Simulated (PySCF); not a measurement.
# How long does PBE0 take for C5H11BO3?

C5H11BO3 (SMILES COC1CC(B(O)O)C1) has 20 atoms, and is taken here as neutral and with spin multiplicity 1. An NMR calculation at the PBE0/pcSseg-1 level (208 basis functions) needed 60 s in PySCF, on 1 thread of an Intel Xeon at 2.7 GHz. Every run below took under five minutes.

Neighbour distances include: C–O 1.39 Å, B–O 1.36 to 1.37 Å, C–C 1.53 to 1.56 Å, B–C 1.58 Å. NMR calculations, run with PySCF 2.14.0 (with in-house routines). Settings: pcSseg-1 (208 functions); density fitting. Each run used 1 thread of an Intel Xeon at 2.7 GHz.
- KT2: 78 s; mean C shielding 139.8 ppm, mean H shielding 28.46 ppm, HOMO–LUMO gap 5.74 eV
- PBE0 (continuum solvent, dimethylsulfoxide): 60 s; mean C shielding 143.5 ppm, mean H shielding 28.40 ppm, HOMO–LUMO gap 8.43 eV

No cost ratio is given, since the runs differ in settings.

Times are wall-clock times, each measured once on a shared host, where other jobs can slow it. The results hold for the settings shown, and need not be converged.
